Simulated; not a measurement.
# How long does PBE0 take for Ti2H2O5?

Ti2H2O5 has 9 atoms, and is taken here as neutral and with spin multiplicity 3, which need not be its ground state. A run at the PBE0-D4/def2-TZVP level (257 basis functions) took 46 s, on 4 threads of an Arm Neoverse V2. Every run below took under a minute.

Neighbour distances: Ti–Ti 2.41 Å, Ti–O 1.74 to 2.03 Å, O–H 0.97 Å. Single points, run with an electronic-structure code. Settings: def2-TZVP (257 functions); unrestricted; no search from other starts. Each run used 4 threads of an Arm Neoverse V2.

| Method | Energy (hartree) | Wall time | Notes |
| --- | --- | --- | --- |
| PBE-D4 | −2075.88586 | 9.0 s | started from an earlier run |
| r²SCAN-D4 | −2076.45360 | 25 s | started from an earlier run |
| PBE0-D4 | −2075.85057 | 46 s |  |

No ratio to PBE-D4 is drawn for r²SCAN-D4 or PBE0-D4, because of different settings or a start from an earlier run.

The PBE0-D4 run was launched with `dft run in.yaml --threads 4 --pin off --events-out ev --progress --plain --max-ram 4787MiB`.

Times are wall-clock times, each measured once on a host shared with other jobs, which makes it rough. The times of the program are those of a development build of December 2026. Results belong to these settings; their convergence is not shown here.
